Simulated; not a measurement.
The cost of calculations on CH4GeO

CH4GeO (SMILES O=[CH][GeH3]) has 7 atoms, and is taken here as neutral and with spin multiplicity 1. A run at the CCSD(T)/def2-TZVPP level (166 basis functions) finished in 33 s, on 2 threads of an Intel Xeon Platinum 8259CL (Cascade Lake). Every run below took under a minute.

Neighbour distances: Ge–C 2.01 Å, C–O 1.20 Å, Ge–H 1.53 to 1.54 Å, C–H 1.12 Å. Single points, run with an electronic-structure code. Each one ran with 2 threads of an Intel Xeon Platinum 8259CL (Cascade Lake).

Method     Basis                       Energy (hartree)  Correlation energy (hartree)  HOMO–LUMO gap (eV)  Dipole (D)  Wall time  Notes
BLYP-D4    def2-TZVPP (166 functions)  −2192.78352       –                             3.07                –           1.7 s
revPBE-D4  def2-TZVPP (166 functions)  −2192.56671       –                             3.05                –           1.7 s
B97M-V     def2-TZVPP (166 functions)  −2192.33701       –                             3.70                –           6.0 s
r²SCAN-D4  def2-TZVPP (166 functions)  −2192.67523       –                             3.48                1.98        3.7 s      also forces
HSE06-D4   def2-TZVPP (166 functions)  −2192.34960       –                             4.80                –           2.8 s
LC-ωPBE    def2-TZVPP (166 functions)  −2192.40098       –                             10.74               –           2.4 s
PBE0-D4    def2-TZVPP (166 functions)  −2192.35518       –                             5.59                –           2.5 s
PBE-QIDH   def2-TZVPP (166 functions)  −2192.00564       –                             –                   –           5.5 s      11 frozen orbitals
MP2        def2-QZVPP (323 functions)  −2191.42708       −0.94272                      –                   –           18 s       11 frozen orbitals
RPA@PBE    def2-TZVPP (166 functions)  −2191.42584       −1.04371                      –                   –           4.2 s      11 frozen orbitals
CCSD(T)    def2-TZVPP (166 functions)  −2191.13369       −0.69695                      –                   –           33 s       11 frozen orbitals

With matching settings and hardware, PBE-QIDH/def2-TZVPP took about 3.2 times as long as BLYP-D4/def2-TZVPP, RPA@PBE/def2-TZVPP about 2.5 times and CCSD(T)/def2-TZVPP about 19 times. No ratio to BLYP-D4/def2-TZVPP is drawn for r²SCAN-D4/def2-TZVPP or MP2/def2-QZVPP, since the runs differ in settings.

The CCSD(T)/def2-TZVPP run was launched with:
    dft run in.yaml --threads 2 --pin off --events-out ev --progress --plain --max-ram 4352MiB

Times are wall-clock times, each measured once on a shared host, where other jobs can slow it. The times of the program are those of a development build of December 2026. Unless noted, its times include a search for a lower state from other starts. Results belong to these settings; their convergence is not shown here.
